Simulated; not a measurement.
# NiB6: results and run times by method

NiB6 has 7 atoms, and is taken here with a charge of +1 and with spin multiplicity 2. A run at the PBE0-D4/def2-TZVP level (231 basis functions) needed 45 s, on 4 threads of an Arm Neoverse N1. Every run below took under a minute.

Neighbour distances: Ni–B 2.01 to 2.07 Å, B–B 1.57 to 1.98 Å. Single points, run with an electronic-structure code. Settings: def2-TZVP (231 functions); unrestricted; no search from other starts. Each one ran with 4 threads of an Arm Neoverse N1.
- PBE-D4 (started from an earlier run): 28 s; energy −1656.51548 hartree
- r²SCAN-D4 (started from an earlier run): 26 s; energy −1656.85261 hartree
- PBE0-D4: 45 s; energy −1656.47912 hartree

No ratio to PBE-D4 is drawn for r²SCAN-D4 or PBE0-D4, because of different settings or a start from an earlier run. ⟨S²⟩ of the unrestricted determinant reaches 0.97, against 0.75 for a pure spin state.

The PBE0-D4 run was launched with `dft run in.yaml --threads 4 --pin off --events-out ev --progress --plain --max-ram 8704MiB`.

Times are wall-clock times, each measured once on a shared host, where other jobs can slow it. The times of the program are those of a development build of December 2026. Results belong to these settings; their convergence is not shown here.
